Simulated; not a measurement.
SnNH4OF: results and run times by method

SnNH4OF has 8 atoms, and is taken here as neutral and with spin multiplicity 1. A run at the r²SCAN-D4/def2-SVP level (88 basis functions) took 1.2 s, on 1 thread of an Intel Xeon 6975P-C (Granite Rapids).

Neighbour distances: Sn–F 2.11 Å, Sn–O 2.06 Å, O–H 0.96 Å, N–H 1.01 to 1.02 Å. No bond of normal length joins SnHOF and NH3, which come within 2.54 Å. Single points, computed with an electronic-structure code. Hardware for each run: 1 thread of an Intel Xeon 6975P-C (Granite Rapids).

Method     Basis                    Energy (hartree)  HOMO–LUMO gap (eV)  Wall time  Notes
r²SCAN-D4  def2-SVP (88 functions)  −446.38698        4.79                1.2 s      no search from other starts; core potential
HF         STO-3G (46 functions)    −6191.19009       –                   0.52 s

No ratio is drawn from the two times, since the runs differ in settings.

The r²SCAN-D4/def2-SVP run was launched with:
    dft run input.yaml --threads 1 --pin off --max-ram 2610MiB --events-out events.jsonl --progress --plain --runs-dir runs

Each time is the wall time of a single run on a shared host, where other jobs can slow it. The times of the program are those of a development build of December 2026. Unless noted, its times include a search for a lower state from other starts. The results hold for the settings shown, and need not be converged.
